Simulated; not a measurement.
# What PBE and CCSDT(Q) cost for CHGeN

CHGeN has 4 atoms, and is taken here as neutral and with spin multiplicity 5, which need not be its ground state. A run at the CCSDT(Q)/cc-pVDZ level (60 basis functions) needed 2.0 min, on 1 thread of an Arm Neoverse V2.

Neighbour distances: Ge–N 1.71 Å, Ge–C 1.76 Å, C–H 1.08 Å. Single points, computed with an electronic-structure code. Settings: unrestricted. Hardware for each run: 1 thread of an Arm Neoverse V2.

| Method | Basis | Energy (hartree) | Correlation energy (hartree) | Wall time | Notes |
| --- | --- | --- | --- | --- | --- |
| PBE | cc-pVDZ (60 functions) | −2169.67372 | – | 9.5 s |  |
| r²SCAN | cc-pVDZ (60 functions) | −2170.04836 | – | 18 s |  |
| HF | cc-pVDZ (60 functions) | −2167.98463 | – | 4.4 s |  |
| B3LYP | cc-pVDZ (60 functions) | −2170.14367 | – | 7.5 s |  |
| HSE06 | cc-pVDZ (60 functions) | −2169.72582 | – | 8.5 s |  |
| PBE0 | cc-pVDZ (60 functions) | −2169.72955 | – | 7.0 s |  |
| PBE-QIDH | cc-pVDZ (60 functions) | −2169.29592 | – | 5.5 s | 16 frozen orbitals |
| MP2 | cc-pVDZ (60 functions) | −2168.25653 | −0.27190 | 9.5 s | 11 frozen orbitals |
| RPA@PBE | cc-pVDZ (60 functions) | −2168.44171 | −0.51934 | 15 s | 16 frozen orbitals |
| CCSD(T) | cc-pVDZ (60 functions) | −2168.30202 | −0.31739 | 37 s | 16 frozen orbitals |
| CCSDT | 6-31G (49 functions) | −2167.84313 | −0.20424 | 40 s | 16 frozen orbitals |
| CCSDT(Q) | cc-pVDZ (60 functions) | −2168.30712 | −0.32249 | 2.0 min | 16 frozen orbitals |

No ratio to PBE/cc-pVDZ is drawn for the higher levels, because of different settings or searches for a lower state. ⟨S²⟩ of the unrestricted determinant reaches 6.43, against 6.00 for a pure spin state. CCSDT(Q)/cc-pVDZ lies 5.10 millihartree below CCSD(T)/cc-pVDZ. The T1 diagnostic reaches 0.057, so coupled cluster is less dependable here than usual.

The CCSDT(Q)/cc-pVDZ run was launched with `dft run in.yaml --threads 1 --pin off --events-out ev --progress --plain --max-ram 2393MiB`.

Each time is the wall time of a single run on a shared host, where other jobs can slow it. The times of the program are those of a development build of December 2026. Unless noted, its times include a search for a lower state from other starts. Results belong to these settings; their convergence is not shown here.
